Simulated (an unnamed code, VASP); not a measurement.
Timings for Ga10Al2N12: PBEsol and HSE06

The system is an interface cell of composition Ga10Al2N12. A run at the HSE06 level (24 atoms, 4×4×1 k mesh) needed 8.5 s in the unnamed code, on one NVIDIA GB200 GPU and 8 threads of an Arm Neoverse V2.

Cell: 24 atoms, edges of 3.183, 3.183 and 30.865 Å, angles of 90°, 90° and 120°. Single point with forces, populations and analysis of states, computed with the unnamed code. Settings: plane waves to 420 eV with PAW; a 4×4×1 k mesh; no spin polarisation. HSE06 took 8.5 s on one NVIDIA GB200 GPU and 8 threads of an Arm Neoverse V2. Result: gap 3.27 eV, largest force 0.064 eV/Å.

The cell is the same as above. Single point with forces and stress, computed with VASP 6.6.1. Settings: plane waves to 520 eV with PAW (Al, Ga_d, N); a 6×6×1 k mesh; no spin polarisation. PBEsol result: gap 1.96 eV, largest force 0.011 eV/Å.

The HSE06 run was launched with:
    dft run in.yaml --threads 8 --pin off --max-ram 118750MiB --runs-dir r --events-out ev --progress --plain --backend cuda --devices 0, --max-vram 170GiB

Each time is the wall time of a single run on a host shared with other jobs, which makes it rough. Other jobs may have used the GPU too. The unnamed code was a development build of December 2026, and later builds may differ in speed. Gaps lie between the cell's highest filled and lowest empty level on the k mesh. Results belong to these settings; their convergence is not shown here.
